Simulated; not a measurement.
# C9H20IN: results and run times by method

C9H20IN has 31 atoms, and is taken here with a charge of +1 and with spin multiplicity 2. A run at the PBE0-D4/def2-SVP level (266 basis functions) needed 69 s, on 4 threads of an Arm Neoverse V1. Every run below took under five minutes.

Neighbour distances: C–N 1.49 to 1.51 Å, C–C 1.51 to 1.55 Å, C–H 1.10 to 1.11 Å. No bond of normal length joins C9H20N and I, which come within 2.66 Å. Single points, run with an electronic-structure code. Settings: def2-SVP (266 functions); unrestricted; no search from other starts; core potential. Hardware for each run: 4 threads of an Arm Neoverse V1.

| Method | Energy (hartree) | Wall time | Notes |
| --- | --- | --- | --- |
| PBE-D4 | −706.33782 | 39 s | started from an earlier run |
| BHLYP-D4 | −706.62050 | 64 s | started from an earlier run |
| PBE0-D4 | −706.44611 | 69 s |  |

No ratio to PBE-D4 is drawn for BHLYP-D4 or PBE0-D4, because of different settings or a start from an earlier run.

The PBE0-D4 run was launched with `dft run in.yaml --threads 4 --pin off --events-out ev --progress --plain --max-ram 6963MiB`.

Times are wall-clock times, each measured once on a host shared with other jobs, which makes it rough. The program was a development build of December 2026, and later builds may differ in speed. Results belong to these settings; their convergence is not shown here.
